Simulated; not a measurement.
What HF and r²SCAN cost for SnSiH2SF

SnSiH2SF (SMILES F[SiH]1[S][SnH]1) has 6 atoms, and is taken here as neutral and with spin multiplicity 2. A run at the r²SCAN-D4/def2-SVP level (86 basis functions) finished in 3.9 s, on 2 threads of an Arm Neoverse V1. Every run below took under ten seconds.

Neighbour distances include: Sn–S 2.58 Å, Sn–Si 2.76 Å, Si–S 2.10 Å, Si–F 1.62 Å. Single points, computed with an electronic-structure code. Settings: unrestricted. Hardware for each run: 2 threads of an Arm Neoverse V1.

Method     Basis                    Energy (hartree)  Wall time  Notes
r²SCAN-D4  def2-SVP (86 functions)  −1002.77626       3.9 s      no search from other starts; core potential
HF         STO-3G (52 functions)    −6741.23973       3.6 s

No ratio is drawn from the two times, since the runs differ in settings.

The r²SCAN-D4/def2-SVP run was launched with:
    dft run input.yaml --threads 2 --pin off --max-ram 4350MiB --events-out events.jsonl --progress --plain --runs-dir runs

Times are wall-clock times, each measured once on a host shared with other jobs, which makes it rough. The times of the program are those of a development build of December 2026. Unless noted, its times include a search for a lower state from other starts. The results hold for the settings shown, and need not be converged.
